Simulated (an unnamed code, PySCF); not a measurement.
# The cost of calculations on C5H3ClFN

C5H3ClFN (SMILES Fc1ccc(Cl)nc1) has 11 atoms, and is taken here as neutral and with spin multiplicity 1. A run at the CCSD(T)/def2-SVP level (131 basis functions) took 21 s in the unnamed code, on 4 threads of an Arm Neoverse V1.

Neighbour distances include: C–Cl 1.73 Å, C–F 1.33 Å, C–N 1.31 to 1.33 Å, C–C 1.39 to 1.40 Å. Single points, run with the unnamed code. Hardware for each run: 4 threads of an Arm Neoverse V1.

| Method | Basis | Energy (hartree) | Correlation energy (hartree) | Wall time | Notes |
| --- | --- | --- | --- | --- | --- |
| MP2 | def2-TZVPP (301 functions) | −806.00804 | −1.40401 | 8.1 s | 12 frozen orbitals |
| CCSD(T) | def2-SVP (131 functions) | −805.23868 | −1.19356 | 21 s | 12 frozen orbitals |

No cost ratio is given, since the runs differ in settings.

Another geometry was used too. Neighbour distances include: C–Cl 1.78 Å, C–F 1.35 Å, C–N 1.29 to 1.33 Å, C–C 1.38 to 1.40 Å. The geometry need not be a minimum. NMR calculation with fields on a grid, run with PySCF 2.14.0 (with in-house routines). Settings: pcSseg-1 (158 functions); density fitting; PBE0. Result: mean C shielding 39.0 ppm, mean H shielding 23.63 ppm, HOMO–LUMO gap 6.08 eV.

Another geometry was used too. Neighbour distances include: C–Cl 1.71 Å, C–F 1.34 Å, C–N 1.32 Å, C–C 1.38 to 1.39 Å. Single point, computed with the unnamed code. Settings: def2-SVP (131 functions); no search from other starts. r²SCAN-D4 took 1.9 s on 4 threads of an Arm Neoverse V1. Result: energy −806.50923 hartree.

The CCSD(T)/def2-SVP run was launched with `dft run input.yaml --threads 4 --pin off --max-ram 7830MiB --events-out events.jsonl --progress --plain --runs-dir runs`.

Each time is the wall time of a single run on a host shared with other jobs, which makes it rough. The times of the unnamed code are those of a development build of December 2026. Unless noted, its times include a search for a lower state from other starts. The results hold for the settings shown, and need not be converged.
